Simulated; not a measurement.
# How long does PBE0 take for Be5H18O5?

Be5H18O5 has 28 atoms, and is taken here as neutral and with spin multiplicity 3, which need not be its ground state. A run at the PBE0-D4/def2-TZVP level (358 basis functions) finished in 22 s, on 4 threads of an AMD EPYC 9R45 (Zen 5). Every run below took under a minute.

Neighbour distances include: Be–O 1.57 to 1.80 Å, Be–Be 2.18 Å, O–H 0.97 to 1.08 Å, Be–H 1.36 to 1.50 Å. No bond of normal length joins Be4H10O4, BeH4O, H2 and H2, which come within 1.19 Å. Single points, run with an electronic-structure code. Settings: def2-TZVP (358 functions); unrestricted; no search from other starts. Hardware for each run: 4 threads of an AMD EPYC 9R45 (Zen 5).

| Method | Energy (hartree) | Wall time | Notes |
| --- | --- | --- | --- |
| PBE-D4 | −460.34340 | 15 s | started from an earlier run |
| PBE0-D4 | −460.36628 | 22 s |  |

No ratio is drawn from the two times, since the runs differ in settings.

The PBE0-D4 run was launched with `dft run in.yaml --threads 4 --pin off --events-out ev --progress --plain --max-ram 4787MiB`.

Times are wall-clock times, each measured once on a host shared with other jobs, which makes it rough. The program was a development build of December 2026, and later builds may differ in speed. Results belong to these settings; their convergence is not shown here.
